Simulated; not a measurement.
CH3CuNO: results and run times by method

CH3CuNO (SMILES NC=O.[Cu+]) has 7 atoms, and is taken here with a charge of +1 and with spin multiplicity 1. A run at the CCSD(T)/def2-TZVPPD level (232 basis functions) took 93 s, on 4 threads of an Intel Xeon Platinum 8488C (Sapphire Rapids). Every run below took under five minutes.

Neighbour distances: C–O 1.24 Å, C–N 1.31 Å, N–H 1.01 Å, C–H 1.09 Å. No bond of normal length joins Cu and CH3NO, which come within 2.75 Å. Single points, computed with an electronic-structure code. Settings: def2-TZVPPD (232 functions). Each one ran with 4 threads of an Intel Xeon Platinum 8488C (Sapphire Rapids).

Method     Energy (hartree)  Correlation energy (hartree)  HOMO–LUMO gap (eV)  Wall time  Notes
PBE-D4     −1809.78294       –                             –                   2.6 s
r²SCAN-D4  −1810.10626       –                             –                   3.6 s
B3LYP-D4   −1810.27779       –                             –                   3.5 s
PBE0-D4    −1809.79057       –                             3.52                3.1 s
ωB97M-V    −1810.07811       –                             –                   7.5 s
CCSD(T)    −1808.78939       −1.04845                      –                   93 s       12 frozen orbitals

On like hardware and at like settings, r²SCAN-D4 took about 1.4 times as long as PBE-D4, ωB97M-V about 2.9 times and CCSD(T) about 36 times.

The CCSD(T) run was launched with:
    dft run in.yaml --threads 4 --pin off --events-out ev --progress --plain --max-ram 9574MiB

Each time is the wall time of a single run on a host shared with other jobs, which makes it rough. The program was a development build of December 2026, and later builds may differ in speed. Unless noted, its times include a search for a lower state from other starts. Results belong to these settings; their convergence is not shown here.
